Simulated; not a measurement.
# What HF and r²SCAN cost for CH4BrSiSn

CH4BrSiSn has 8 atoms, and is taken here with a charge of +1 and with spin multiplicity 1. A run at the r²SCAN-D4/def2-SVP level (110 basis functions) finished in 3.3 s, on 2 threads of an Arm Neoverse V1.

Neighbour distances include: Sn–Br 2.72 Å, Sn–Si 3.07 Å, Si–Br 2.65 Å, Si–C 1.89 Å. Single points, computed with an electronic-structure code. Each one ran with 2 threads of an Arm Neoverse V1.

| Method | Basis | Energy (hartree) | Wall time | Notes |
| --- | --- | --- | --- | --- |
| r²SCAN-D4 | def2-SVP (110 functions) | −3117.75800 | 3.3 s | no search from other starts; core potential |
| HF | STO-3G (63 functions) | −8833.10507 | 0.81 s |  |

No ratio is drawn from the two times, since the runs differ in settings.

The r²SCAN-D4/def2-SVP run was launched with `dft run input.yaml --threads 2 --pin off --max-ram 4350MiB --events-out events.jsonl --progress --plain --runs-dir runs`.

Each time is the wall time of a single run on a shared host, where other jobs can slow it. The program was a development build of December 2026, and later builds may differ in speed. Unless noted, its times include a search for a lower state from other starts. The results hold for the settings shown, and need not be converged.
